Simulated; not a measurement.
# How long does r²SCAN take for ZrTe2?

The system is a crystal of composition ZrTe2. A relaxation of cell and atoms at the r²SCAN level (3 atoms, 15×15×8 k mesh) took 4.0 min, on 1 thread of an Arm Neoverse V2. Every run below took under five minutes.

Starting cell: 3 atoms, space group P-3m1, edges of 4.012, 4.012 and 6.978 Å, angles of 90°, 90° and 120°, 32.42 Å³ per atom. Relaxations of cell and atoms, computed with an electronic-structure code. Settings: a 15×15×8 k mesh; no spin polarisation.

| Method | Basis | Relaxed volume (Å³/atom) | Gap (eV) | Wall time | Hardware |
| --- | --- | --- | --- | --- | --- |
| PBE | PAW, 420 eV | 32.04 | none | 2.0 min | 1 thread, Intel Xeon Platinum 8375C (Ice Lake) |
| r²SCAN | PAW, 500 eV | 32.55 | none | 4.0 min | 1 thread, Arm Neoverse V2 |

No ratio is drawn from the two times, since the runs differ in hardware and settings.

The r²SCAN run was launched with `dft run input.yaml --threads 1 --pin off --max-ram 2560MiB --backend cpu --events-out ev --progress --plain --runs-dir out`.

Each time is the wall time of a single run on a host shared with other jobs, which makes it rough. The times of the program are those of a development build of December 2026. The results hold for the settings shown, and need not be converged.
